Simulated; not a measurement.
# How long does CCSD(T) take for CH5ClO2Si?

CH5ClO2Si (SMILES C[Si](O)(O)Cl) has 10 atoms, and is taken here as neutral and with spin multiplicity 1. A run at the CCSD(T)/def2-TZVPP level (247 basis functions) finished in 39 s, on 4 threads of an AMD EPYC 9R45 (Zen 5). Every run below took under a minute.

Neighbour distances include: Si–Cl 2.07 Å, Si–O 1.63 to 1.64 Å, Si–C 1.84 Å, O–H 0.96 Å. Single points, computed with an electronic-structure code. Hardware for each run: 4 threads of an AMD EPYC 9R45 (Zen 5).

| Method | Basis | Energy (hartree) | Correlation energy (hartree) | HOMO–LUMO gap (eV) | Dipole (D) | Wall time | Notes |
| --- | --- | --- | --- | --- | --- | --- | --- |
| LDA | def2-TZVPP (247 functions) | −937.44628 | – | 7.23 | – | 0.55 s |  |
| revPBE-D4 | def2-TZVPP (247 functions) | −941.35737 | – | 7.26 | – | 0.80 s |  |
| B97M-V | def2-TZVPP (247 functions) | −941.31386 | – | 7.96 | – | 2.5 s |  |
| r²SCAN-D4 | def2-TZVPP (247 functions) | −941.40111 | – | 8.31 | 0.96 | 1.6 s | also forces |
| HSE06-D4 | def2-TZVPP (247 functions) | −941.05007 | – | 8.84 | – | 1.4 s |  |
| LC-ωPBE | def2-TZVPP (247 functions) | −941.22533 | – | 14.55 | – | 1.1 s |  |
| PBE0-D4 | def2-TZVPP (247 functions) | −941.07392 | – | 9.62 | – | 1.1 s |  |
| B2PLYP | def2-TZVPP (247 functions) | −941.16862 | – | – | – | 2.0 s | 13 frozen orbitals |
| MP2 | def2-QZVPP (461 functions) | −940.31457 | −1.04480 | – | – | 7.0 s | 13 frozen orbitals |
| RPA@PBE | def2-TZVPP (247 functions) | −940.71326 | −1.53365 | – | – | 1.9 s | 13 frozen orbitals |
| CCSD(T) | def2-TZVPP (247 functions) | −940.27696 | −1.03865 | – | – | 39 s | 13 frozen orbitals |

On like hardware and at like settings, B2PLYP/def2-TZVPP took about 0.82 times as long as B97M-V/def2-TZVPP, RPA@PBE/def2-TZVPP about 0.74 times and CCSD(T)/def2-TZVPP about 16 times. A ratio under one can come from fewer iterations or a quieter host. No ratio to B97M-V/def2-TZVPP is drawn for MP2/def2-QZVPP, since the runs differ in settings.

The CCSD(T)/def2-TZVPP run was launched with `dft run in.yaml --threads 4 --pin off --events-out ev --progress --plain --max-ram 10444MiB`.

Times are wall-clock times, each measured once on a shared host, where other jobs can slow it. The program was a development build of December 2026, and later builds may differ in speed. Unless noted, its times include a search for a lower state from other starts. Results belong to these settings; their convergence is not shown here.
